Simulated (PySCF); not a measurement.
# NdH5O: results and run times by method

NdH5O has 7 atoms, and is taken here as neutral and with spin multiplicity 1. A run at the B3LYP level (72 basis functions) took 2.6 s in PySCF, on 2 threads of an Arm Neoverse V2, building on an earlier run. Every run below took under ten seconds.

Neighbour distances: Nd–O 2.41 Å, Nd–H 2.07 to 2.39 Å, O–H 0.96 to 1.02 Å. Single points with forces, run with PySCF 2.14.0. Settings: Nd lcecp-1-SVP with ECP49, H def2-SVP, O def2-SVP (72 functions); density fitting; 3 f electrons in the core, outside the multiplicity; started from an earlier run. Each run used 2 threads of an Arm Neoverse V2.

| Method | Energy (hartree) | HOMO–LUMO gap (eV) | Dipole (D) | Wall time |
| --- | --- | --- | --- | --- |
| B3LYP | −112.06019 | 4.67 | 3.94 | 2.6 s |
| CAM-B3LYP | −111.97194 | 7.39 | 4.06 | 3.3 s |

No ratio is drawn from the two times, because of a start from an earlier run.

The B3LYP run was launched with `OMP_NUM_THREADS=2 python run.py`.

Each time is the wall time of a single run on a shared host, where other jobs can slow it. Results belong to these settings; their convergence is not shown here.
